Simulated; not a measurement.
# BeBSiH2OF: results and run times by method

BeBSiH2OF (SMILES F[SiH]1[Be][BH]O1) has 7 atoms, and is taken here as neutral and with spin multiplicity 1. A run at the r²SCAN-D4/def2-SVP level (79 basis functions) finished in 1.3 s, on 2 threads of an Arm Neoverse V1. Every run below took under ten seconds.

Neighbour distances include: Si–F 1.63 Å, Si–O 1.69 Å, Be–Si 2.09 Å, B–O 1.33 Å. Single points, computed with an electronic-structure code. Hardware for each run: 2 threads of an Arm Neoverse V1.

| Method | Basis | Energy (hartree) | Wall time | Notes |
| --- | --- | --- | --- | --- |
| r²SCAN-D4 | def2-SVP (79 functions) | −504.98838 | 1.3 s | no search from other starts |
| HF | STO-3G (31 functions) | −497.45975 | 0.12 s |  |

No cost ratio is given, since the runs differ in settings.

The r²SCAN-D4/def2-SVP run was launched with `dft run input.yaml --threads 2 --pin off --max-ram 4350MiB --events-out events.jsonl --progress --plain --runs-dir runs`.

Each time is the wall time of a single run on a host shared with other jobs, which makes it rough. The program was a development build of December 2026, and later builds may differ in speed. Unless noted, its times include a search for a lower state from other starts. The results hold for the settings shown, and need not be converged.
